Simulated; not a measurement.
# How long does CCSD(T) take for CH2BNaSi?

CH2BNaSi has 6 atoms, and is taken here as neutral and with spin multiplicity 1. A run at the CCSD(T)/def2-TZVPP level (164 basis functions) needed 38 s, on 2 threads of an Intel Xeon Platinum 8259CL (Cascade Lake). Every run below took under a minute.

Neighbour distances include: Na–Si 2.74 Å, Si–C 1.76 Å, Na–C 2.42 Å, Na–B 2.81 Å. Single points, computed with an electronic-structure code. Settings: def2-TZVPP (164 functions). Each one ran with 2 threads of an Intel Xeon Platinum 8259CL (Cascade Lake).

| Method | Energy (hartree) | Correlation energy (hartree) | HOMO–LUMO gap (eV) | Wall time | Notes |
| --- | --- | --- | --- | --- | --- |
| PBE-D4 | −515.53908 | – | – | 3.6 s |  |
| r²SCAN-D4 | −515.79525 | – | – | 5.5 s |  |
| B3LYP-D4 | −515.94233 | – | – | 4.8 s |  |
| PBE0-D4 | −515.58415 | – | 3.41 | 4.2 s |  |
| ωB97M-V | −515.82894 | – | – | 15 s |  |
| CCSD(T) | −515.03655 | −0.59078 | – | 38 s | 8 frozen orbitals |

With matching settings and hardware, r²SCAN-D4 took about 1.5 times as long as PBE-D4, ωB97M-V about 4.1 times and CCSD(T) about 11 times.

The CCSD(T) run was launched with `dft run in.yaml --threads 2 --pin off --events-out ev --progress --plain --max-ram 4352MiB`.

Times are wall-clock times, each measured once on a shared host, where other jobs can slow it. The times of the program are those of a development build of December 2026. Unless noted, its times include a search for a lower state from other starts. The results hold for the settings shown, and need not be converged.
